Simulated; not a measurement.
# CmCl3: results and run times by method

The system is a crystal of composition CmCl3. A relaxation at fixed volume at the r²SCAN-D3(BJ)-ATM+U level (8 atoms, 4×4×6 k mesh) finished in 30 s, on 8 threads of an Arm Neoverse V1, building on an earlier run. Every run below took under a minute.

Starting cell: 8 atoms, space group P6_3/m, edges of 7.355, 7.355 and 4.207 Å, angles of 90°, 90° and 120°, 24.64 Å³ per atom. Relaxations at fixed volume, run with an electronic-structure code. Further output: populations. Settings: a 4×4×6 k mesh; spin-polarised; started from an earlier run. Each one ran with 8 threads of an Arm Neoverse V1.
- LDA+U (plane waves to 420 eV with PAW; U = 4 eV on Cm): 21 s; gap 4.03 eV, net moment 14.00 μB
- RPBE-D4+U (plane waves to 420 eV with PAW; U = 4 eV on Cm): 12 s; gap 4.39 eV, net moment 14.00 μB
- r²SCAN-D3(BJ)-ATM+U (plane waves to 500 eV with PAW; U = 2 eV on Cm): 30 s; gap 4.59 eV, net moment 14.00 μB

No ratio to LDA+U is drawn for r²SCAN-D3(BJ)-ATM+U, since the runs differ in settings.

The r²SCAN-D3(BJ)-ATM+U run was launched with `dft run input.yaml --threads 8 --pin off --max-ram 12288MiB --backend cpu --events-out ev --progress --plain --runs-dir out`.

Each time is the wall time of a single run on a shared host, where other jobs can slow it. The program was a development build of December 2026, and later builds may differ in speed. Gaps are read on the k mesh, which can miss the band edges. Some runs may not have reached the lowest state. The results hold for the settings shown, and need not be converged.
